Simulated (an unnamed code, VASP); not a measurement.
# CrO2: results and run times by method

The system is a crystal of composition CrO2. A relaxation of cell and atoms at the r²SCAN level (9 atoms, 12×12×1 k mesh) took 2.7 min in the unnamed code, on 2 threads of an Intel Xeon at 2.5 GHz (Skylake/Cascade Lake).

Starting cell: 9 atoms, space group P-6m2, edges of 2.592, 2.592 and 23.380 Å, angles of 90°, 90° and 120°, 15.12 Å³ per atom. Relaxation of cell and atoms, computed with the unnamed code. Settings: plane waves to 500 eV with PAW; a 12×12×1 k mesh; no spin polarisation. r²SCAN took 2.7 min on 2 threads of an Intel Xeon at 2.5 GHz (Skylake/Cascade Lake). Result: relaxed volume 14.80 Å³/atom, gap 0.24 eV.

Starting cell: 3 atoms, space group P-6m2, edges of 2.609, 2.609 and 5.306 Å, angles of 90°, 90° and 120°, 10.43 Å³ per atom. Relaxation of cell and atoms, run with VASP 6.6.1. Settings: plane waves to 600 eV with PAW (Cr_pv, O); an 18×18×8 k mesh; no spin polarisation; PBE-D3(BJ). Result: relaxed volume 10.27 Å³/atom, gap 0.19 eV.

The r²SCAN run was launched with `dft run input.yaml --threads 2 --pin off --max-ram 5120MiB --backend cpu --events-out ev --progress --plain --runs-dir out`.

Each time is the wall time of a single run on a host shared with other jobs, which makes it rough. The unnamed code was a development build of December 2026, and later builds may differ in speed. Gaps are read on the k mesh, which can miss the band edges. Results belong to these settings; their convergence is not shown here.
